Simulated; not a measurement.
# Al6As7H20 at 3 levels of theory: results, times and hardware

Al6As7H20 has 33 atoms, and is taken here with a charge of +2 and with spin multiplicity 2. A run at the B3LYP-D4/def2-TZVP level (678 basis functions) took 15 s, on one NVIDIA H100 GPU and 2 threads of an AMD EPYC 7R13 (Zen 3), building on an earlier run. Every run below took under a minute.

Neighbour distances: Al–As 2.46 to 2.57 Å, As–H 1.52 to 1.53 Å, Al–H 1.59 to 1.60 Å. Single points, computed with an electronic-structure code. Settings: def2-TZVP (678 functions); unrestricted; no search from other starts; density fitting. Each one ran with one NVIDIA H100 GPU and 2 threads of an AMD EPYC 7R13 (Zen 3).
- PBE-D4 (started from an earlier run): 11 s; energy −17114.28561 hartree
- B3LYP-D4 (started from an earlier run): 15 s; energy −17117.94796 hartree
- PBE0-D4: 13 s; energy −17114.89359 hartree

No ratio to PBE-D4 is drawn for B3LYP-D4 or PBE0-D4, because of different settings or a start from an earlier run.

The B3LYP-D4 run was launched with `dft run in.yaml --threads 2 --pin off --events-out ev --progress --plain --max-ram 32768MiB --backend cuda --devices 0, --max-vram 18GiB`.

Each time is the wall time of a single run on a shared host, where other jobs can slow it. Other jobs may have used the GPU too. The program was a development build of December 2026, and later builds may differ in speed. Results belong to these settings; their convergence is not shown here.
